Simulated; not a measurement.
Timings for C2H7NOSn: PBE, CCSD(T) and more

C2H7NOSn (SMILES C[NH][SnH2][CH]=O) has 12 atoms, and is taken here as neutral and with spin multiplicity 1. A run at the CCSD(T)/def2-TZVPP level (272 basis functions) finished in 12 min, on 4 threads of an AMD EPYC.

Neighbour distances include: Sn–N 2.02 Å, Sn–C 2.22 Å, C–O 1.20 Å, C–N 1.45 Å. Single points, computed with an electronic-structure code. Settings: core potential. Each run used 4 threads of an AMD EPYC.

Method     Basis                       Energy (hartree)  Correlation energy (hartree)  HOMO–LUMO gap (eV)  Dipole (D)  Wall time  Notes
PBE-D4     def2-TZVPP (272 functions)  −424.48320        –                             2.35                1.02        4.8 s      also forces
r²SCAN-D4  def2-TZVPP (272 functions)  −424.69614        –                             2.79                1.15        7.5 s      also forces
PBE0-D4    def2-TZVPP (272 functions)  −424.50034        –                             4.82                –           7.0 s
ωB97M-V    def2-TZVPP (272 functions)  −424.59415        –                             9.28                1.37        18 s       also forces
ωB97X-V    def2-TZVPP (272 functions)  −424.64817        –                             9.49                –           12 s
B2PLYP     def2-TZVPP (272 functions)  −424.35588        –                             –                   –           13 s       8 frozen orbitals
MP2        def2-QZVPP (520 functions)  −423.89136        −1.37606                      –                   –           61 s       8 frozen orbitals
CCSD(T)    def2-TZVPP (272 functions)  −423.68363        −1.18029                      –                   –           12 min     8 frozen orbitals

At the same numerical settings on the same kind of machine, r²SCAN-D4/def2-TZVPP took about 1.6 times as long as PBE-D4/def2-TZVPP, and ωB97M-V/def2-TZVPP about 3.8 times. No ratio to PBE-D4/def2-TZVPP is drawn for the other higher levels, since the runs differ in settings.

The CCSD(T)/def2-TZVPP run was launched with:
    dft run in.yaml --threads 4 --pin off --events-out ev --progress --plain --max-ram 10444MiB

Times are wall-clock times, each measured once on a shared host, where other jobs can slow it. The times of the program are those of a development build of December 2026. Unless noted, its times include a search for a lower state from other starts. Results belong to these settings; their convergence is not shown here.
